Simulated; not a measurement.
# What PBE and CCSD(T) cost for CH6AlNO

CH6AlNO has 10 atoms, and is taken here as neutral and with spin multiplicity 1. A run at the CCSD(T)/def2-TZVPP level (219 basis functions) took 49 s, on 4 threads of an Arm Neoverse V1. Every run below took under a minute.

Neighbour distances include: Al–O 1.71 Å, Al–N 1.91 Å, Al–C 2.02 Å, C–O 1.47 Å. The geometry comes from a search for a transition state. Single points, computed with an electronic-structure code. Hardware for each run: 4 threads of an Arm Neoverse V1.

| Method | Basis | Energy (hartree) | Correlation energy (hartree) | HOMO–LUMO gap (eV) | Wall time | Notes |
| --- | --- | --- | --- | --- | --- | --- |
| BLYP-D4 | def2-TZVPP (219 functions) | −414.14221 | – | – | 1.6 s |  |
| PBE-D4 | def2-TZVPP (219 functions) | −413.84742 | – | – | 1.5 s |  |
| B97M-V | def2-TZVPP (219 functions) | −414.08835 | – | – | 6.5 s |  |
| r²SCAN-D4 | def2-TZVPP (219 functions) | −414.06373 | – | – | 2.9 s |  |
| HF | STO-3G (30 functions) | −407.40797 | – | – | 0.10 s |  |
| B3LYP-D4 | def2-TZVPP (219 functions) | −414.21610 | – | – | 1.7 s |  |
| PBE0-D4 | def2-TZVPP (219 functions) | −413.87353 | – | 5.73 | 2.3 s |  |
| ωB97M-V | def2-TZVPP (219 functions) | −414.08845 | – | – | 6.5 s |  |
| PBE-QIDH | def2-TZVPP (219 functions) | −413.75520 | – | – | 3.6 s | 8 frozen orbitals |
| MP2 | def2-QZVPP (421 functions) | −413.42930 | −0.79122 | – | 15 s | 8 frozen orbitals |
| RPA@PBE | def2-TZVPP (219 functions) | −413.76527 | −1.19321 | – | 4.4 s | 8 frozen orbitals |
| CCSD(T) | def2-TZVPP (219 functions) | −413.41608 | −0.79416 | – | 49 s | 8 frozen orbitals |

At the same numerical settings on the same kind of machine, PBE-QIDH/def2-TZVPP took about 2.5 times as long as PBE-D4/def2-TZVPP, RPA@PBE/def2-TZVPP about 3.0 times and CCSD(T)/def2-TZVPP about 33 times. No ratio to PBE-D4/def2-TZVPP is drawn for MP2/def2-QZVPP, since the runs differ in settings.

The CCSD(T)/def2-TZVPP run was launched with `dft run in.yaml --threads 4 --pin off --events-out ev --progress --plain --max-ram 9574MiB`.

Times are wall-clock times, each measured once on a shared host, where other jobs can slow it. The times of the program are those of a development build of December 2026. Unless noted, its times include a search for a lower state from other starts. The results hold for the settings shown, and need not be converged.
